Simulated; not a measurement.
# C2H7AlFIn at 3 levels of theory: results, times and hardware

C2H7AlFIn has 12 atoms, and is taken here as neutral and with spin multiplicity 1. A run at the CCSD(T)/def2-SVP level (121 basis functions) needed 33 s, on 2 threads of an Intel Xeon at 2.5 GHz (Skylake/Cascade Lake).

Neighbour distances include: In–Al 2.81 Å, Al–F 1.76 Å, Al–C 1.96 Å, C–C 1.54 Å. Single points, run with an electronic-structure code. Settings: core potential. Each run used 2 threads of an Intel Xeon at 2.5 GHz (Skylake/Cascade Lake).

| Method | Basis | Energy (hartree) | Correlation energy (hartree) | Wall time | Notes |
| --- | --- | --- | --- | --- | --- |
| MP2 | def2-TZVPP (283 functions) | −611.53493 | −0.97935 | 23 s | 12 frozen orbitals |
| CCSD(T) | def2-SVP (121 functions) | −610.95626 | −0.70196 | 33 s | 12 frozen orbitals |

No ratio is drawn from the two times, since the runs differ in settings.

Another geometry was used too. Neighbour distances include: In–Al 2.90 Å, Al–F 1.75 Å, Al–C 1.99 Å, C–C 1.54 Å. Single point, run with an electronic-structure code. Settings: def2-SVP (121 functions); no search from other starts; core potential. r²SCAN-D4 took 4.8 s on 2 threads of an Intel Xeon at 2.5 GHz (Skylake/Cascade Lake). Result: energy −612.65735 hartree.

The CCSD(T)/def2-SVP run was launched with `dft run input.yaml --threads 2 --pin off --max-ram 4350MiB --events-out events.jsonl --progress --plain --runs-dir runs`.

Each time is the wall time of a single run on a host shared with other jobs, which makes it rough. The times of the program are those of a development build of December 2026. Unless noted, its times include a search for a lower state from other starts. The results hold for the settings shown, and need not be converged.
